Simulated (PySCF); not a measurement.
# C3H3BBrF at 5 levels of theory: results, times and hardware

C3H3BBrF (SMILES C#CCB(F)Br) has 9 atoms, and is taken here as neutral and with spin multiplicity 1. An NMR calculation at the B3LYP/pcSseg-2 level (285 basis functions) took 34 s in PySCF, on 1 thread of an Arm Neoverse V1. Every run below took under a minute.

Neighbour distances include: B–Br 1.91 Å, B–F 1.31 Å, C–C 1.21 to 1.46 Å, B–C 1.57 Å. NMR calculations, computed with PySCF 2.14.0 (with in-house routines). Settings: pcSseg-2 (285 functions); density fitting. Hardware for each run: 1 thread of an Arm Neoverse V1.

| Method | Mean C shielding (ppm) | Mean H shielding (ppm) | HOMO–LUMO gap (eV) | Wall time |
| --- | --- | --- | --- | --- |
| BP86 | 121.9 | 29.09 | 4.62 | 47 s |
| PBE | 121.8 | 29.03 | 4.60 | 47 s |
| B3LYP | 122.1 | 29.29 | 6.36 | 34 s |
| CAM-B3LYP | 123.8 | 29.28 | 9.29 | 48 s |
| PBE0 | 125.8 | 29.14 | 6.79 | 34 s |

With matching settings and hardware, PBE0 took about 0.72 times as long as PBE. A ratio under one can come from fewer iterations or a quieter host.

Times are wall-clock times, each measured once on a host shared with other jobs, which makes it rough. Results belong to these settings; their convergence is not shown here.
